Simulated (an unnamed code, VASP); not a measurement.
Timings for ZnGeP2: PBE, HSE06 and more

The system is a crystal of composition ZnGeP2. A run at the HSE06 level (4 atoms, 6×6×2 k mesh) finished in 62 min in VASP, with 1 MPI rank on an Intel Xeon Platinum 8375C (Ice Lake).

Cell: 4 atoms, space group P3m1, edges of 3.832, 3.832 and 6.320 Å, angles of 90°, 90° and 120°, 20.10 Å³ per atom. Single points with forces and stress, run with VASP 6.6.1. Settings: no spin polarisation.

Method  Basis                      k mesh  Gap (eV)  Pressure (GPa)  Largest force (eV/Å)  Wall time  Hardware                                               Notes
PBEsol  PAW (Ge_d, P, Zn), 520 eV  6×6×4   none      −0.6            0.222                 46 s       1 MPI rank, Intel Xeon Platinum 8259CL (Cascade Lake)
HSE06   PAW (Ge_d, P, Zn), 410 eV  6×6×2   none      0.6             0.219                 62 min     1 MPI rank, Intel Xeon Platinum 8375C (Ice Lake)       also fields on a grid

No ratio is drawn from the two times, since the runs differ in hardware and settings. The time of HSE06 includes a first step with PBE, which took 20 s.

The cell is the same as above. Single points with forces, stress and bands on a path, computed with the unnamed code. Settings: a 12×12×4 k mesh; no spin polarisation. Hardware for each run: 2 threads of an Arm Neoverse N1.

Method  Basis        Gap (eV)  Pressure (GPa)  Largest force (eV/Å)
PBE     PAW, 420 eV  none      2.4             0.177
r²SCAN  PAW, 500 eV  none      0.0             0.001

Each step of the HSE06 run was launched with:
    mpirun -np 1 vasp_std > vasp.out

Times are wall-clock times, each measured once on a host shared with other jobs, which makes it rough. The 6×6×2 mesh is coarse, and a denser one would cost more. The results hold for the settings shown, and need not be converged.
